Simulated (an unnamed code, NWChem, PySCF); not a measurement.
# How long does CCSD(T) take for CH10Si3?

CH10Si3 has 14 atoms, and is taken here as neutral and with spin multiplicity 1. A run at the CCSD(T)/def2-TZVPP level (297 basis functions) finished in 6.0 s in the unnamed code, on one NVIDIA H100 GPU and 4 threads of an AMD EPYC 7R13 (Zen 3).

Neighbour distances: Si–Si 2.34 Å, Si–C 1.88 Å, Si–H 1.49 Å, C–H 1.09 Å. The geometry need not be a minimum. Single points, run with the unnamed code.

| Method | Basis | Energy (hartree) | Correlation energy (hartree) | HOMO–LUMO gap (eV) | Wall time | Hardware | Notes |
| --- | --- | --- | --- | --- | --- | --- | --- |
| LDA | def2-TZVPP (297 functions) | −908.69893 | – | – | 1.6 s | 4 threads, AMD EPYC 7R13 (Zen 3) |  |
| PBE-D4 | def2-TZVPP (297 functions) | −912.12439 | – | – | 2.3 s | 4 threads, AMD EPYC 7R13 (Zen 3) |  |
| B97M-V | def2-TZVPP (297 functions) | −912.42188 | – | – | 8.0 s | 4 threads, AMD EPYC 7R13 (Zen 3) |  |
| r²SCAN-D4 | def2-TZVPP (297 functions) | −912.53228 | – | – | 4.4 s | 4 threads, AMD EPYC 7R13 (Zen 3) |  |
| B3LYP-D4 | def2-TZVPP (297 functions) | −912.73348 | – | – | 4.2 s | 4 threads, AMD EPYC 7R13 (Zen 3) |  |
| PBE0-D4 | def2-TZVPP (297 functions) | −912.22669 | – | 7.47 | 4.4 s | 4 threads, AMD EPYC 7R13 (Zen 3) |  |
| ωB97M-V | def2-TZVPP (297 functions) | −912.52013 | – | – | 8.5 s | 4 threads, AMD EPYC 7R13 (Zen 3) |  |
| B2PLYP | def2-TZVPP (297 functions) | −912.22389 | – | – | 6.0 s | 4 threads, AMD EPYC 7R13 (Zen 3) | 16 frozen orbitals |
| MP2 | def2-QZVPP (567 functions) | −911.16703 | −0.60481 | – | 4.3 s | 1 × NVIDIA H100 + 4 threads, AMD EPYC 7R13 (Zen 3) | 16 frozen orbitals |
| RPA@PBE | def2-TZVPP (297 functions) | −911.57030 | −1.09742 | – | 5.5 s | 4 threads, AMD EPYC 7R13 (Zen 3) | 16 frozen orbitals |
| CCSD(T) | def2-TZVPP (297 functions) | −911.20105 | −0.66755 | – | 6.0 s | 1 × NVIDIA H100 + 4 threads, AMD EPYC 7R13 (Zen 3) | 16 frozen orbitals |

No ratio to PBE-D4/def2-TZVPP is drawn for the higher levels, because of different hardware or settings or possibly different loads on the hosts.

Another geometry was used too. Neighbour distances: Si–Si 2.35 Å, Si–C 1.89 Å, Si–H 1.50 Å, C–H 1.10 Å. NMR calculations, run with PySCF 2.14.0 (with in-house routines). Settings: pcSseg-1 (139 functions); density fitting. Each run used 1 thread of an Arm Neoverse V1.

| Method | Mean C shielding (ppm) | Mean H shielding (ppm) | HOMO–LUMO gap (eV) |
| --- | --- | --- | --- |
| PBE | 187.7 | 28.50 | 5.81 |
| B3LYP | 187.1 | 28.80 | 7.31 |

Neighbour distances: Si–Si 2.34 Å, Si–C 1.88 Å, Si–H 1.49 Å, C–H 1.09 Å. Single points, run with NWChem 7.3.0. Settings: def2-SVP (118 functions). Hardware for each run: 1 thread of an Intel Xeon Platinum 8488C (Sapphire Rapids).

| Method | Energy (hartree) | HOMO–LUMO gap (eV) | Dipole (D) | Notes |
| --- | --- | --- | --- | --- |
| HF | −910.18142 | – | – | also forces |
| PBE0 | −911.86662 | 7.75 | 1.01 | also forces |
| B2PLYP | −911.83604 | – | – | 16 frozen orbitals |

No ratio to HF is drawn for PBE0 or B2PLYP, since the runs differ in settings.

The CCSD(T)/def2-TZVPP run was launched with `dft run in.yaml --threads 4 --pin off --events-out ev --progress --plain --max-ram 46080MiB --backend cuda --devices 0, --max-vram 37GiB`.

Times are wall-clock times, each measured once on a shared host, where other jobs can slow it. Other jobs may have used the GPU too. The times of the unnamed code are those of a development build of December 2026. Unless noted, its times include a search for a lower state from other starts. Results belong to these settings; their convergence is not shown here.
